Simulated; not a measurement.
# GePNH6O at 2 levels of theory: results, times and hardware

GePNH6O (SMILES [NH2][GeH-][PH2+]O) has 10 atoms, and is taken here as neutral and with spin multiplicity 1. A run at the r²SCAN-D4/def2-SVP level (108 basis functions) took 2.5 s, on 2 threads of an Arm Neoverse V1.

Neighbour distances include: Ge–P 2.52 Å, Ge–N 1.93 Å, P–O 1.57 Å, Ge–H 1.63 Å. Single points, run with an electronic-structure code. Each one ran with 2 threads of an Arm Neoverse V1.
- r²SCAN-D4 (def2-SVP, 108 functions; no search from other starts): 2.5 s; energy −2551.36886 hartree
- HF (STO-3G, 43 functions): 0.26 s; energy −2519.67505 hartree

No ratio is drawn from the two times, since the runs differ in settings.

The r²SCAN-D4/def2-SVP run was launched with `dft run input.yaml --threads 2 --pin off --max-ram 4350MiB --events-out events.jsonl --progress --plain --runs-dir runs`.

Each time is the wall time of a single run on a shared host, where other jobs can slow it. The times of the program are those of a development build of December 2026. Unless noted, its times include a search for a lower state from other starts. Results belong to these settings; their convergence is not shown here.
